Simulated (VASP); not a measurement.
What PBEsol and r²SCAN cost for BeH8SO8

The system is a periodic cell of composition BeH8SO8. A run at the r²SCAN level (36 atoms, 4×4×4 k mesh) took 41 min in VASP, with 1 MPI rank on an Intel Xeon Platinum 8259CL (Cascade Lake).

Cell: 36 atoms, space group I-4c2, edges of 7.739 Å, angles of 118.3°, 118.3° and 92.9°, 9.32 Å³ per atom. Single points with forces, stress and field gradients, run with VASP 6.6.1. Settings: plane waves to 520 eV with PAW (Be, H, O, S); a 4×4×4 k mesh; no spin polarisation.

Method  Gap (eV)  Pressure (GPa)  Largest force (eV/Å)  Wall time  Hardware
PBEsol  5.68      3.2             0.736                 9.8 min    1 MPI rank, Intel Xeon Platinum 8488C (Sapphire Rapids)
r²SCAN  6.26      0.8             0.176                 41 min     1 MPI rank, Intel Xeon Platinum 8259CL (Cascade Lake)

No ratio is drawn from the two times, since the runs differ in hardware and settings. The gap is 0.58 eV wider with r²SCAN than with PBEsol. The time of r²SCAN includes a first step with PBE, which took 9.6 min. A busy host probably lengthened the run of PBEsol.

Each step of the r²SCAN run was launched with:
    mpirun -np 1 vasp_std > vasp.out

Each time is the wall time of a single run on a host shared with other jobs, which makes it rough. Gaps are read on the k mesh, which can miss the band edges. Results belong to these settings; their convergence is not shown here.
